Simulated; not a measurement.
How long does CCSD(T) take for AlBHSeF?

AlBHSeF (SMILES FB[Se][Al]) has 5 atoms, and is taken here as neutral and with spin multiplicity 1. A run at the CCSD(T)/def2-TZVP level (153 basis functions) took 49 s, on 1 thread of an Arm Neoverse V2. Every run below took under a minute.

Neighbour distances: Al–Se 2.46 Å, B–Se 1.93 Å, B–F 1.35 Å, B–H 1.21 Å. Single points, run with an electronic-structure code. Each run used 1 thread of an Arm Neoverse V2.

Method   Basis                       Energy (hartree)  Correlation energy (hartree)  HOMO–LUMO gap (eV)  Dipole (D)  Wall time  Notes
PBE0     def2-TZVPD (186 functions)  −2768.90142       –                             4.48                1.04        8.7 s      also forces
CCSD(T)  def2-TZVP (153 functions)   −2767.33917       −0.71157                      –                   –           49 s       16 frozen orbitals

No ratio is drawn from the two times, since the runs differ in settings.

The CCSD(T)/def2-TZVP run was launched with:
    dft run input.yaml --threads 1 --pin off --max-ram 2610MiB --events-out events.jsonl --progress --plain --runs-dir runs

Times are wall-clock times, each measured once on a host shared with other jobs, which makes it rough. The times of the program are those of a development build of December 2026. Unless noted, its times include a search for a lower state from other starts. Results belong to these settings; their convergence is not shown here.
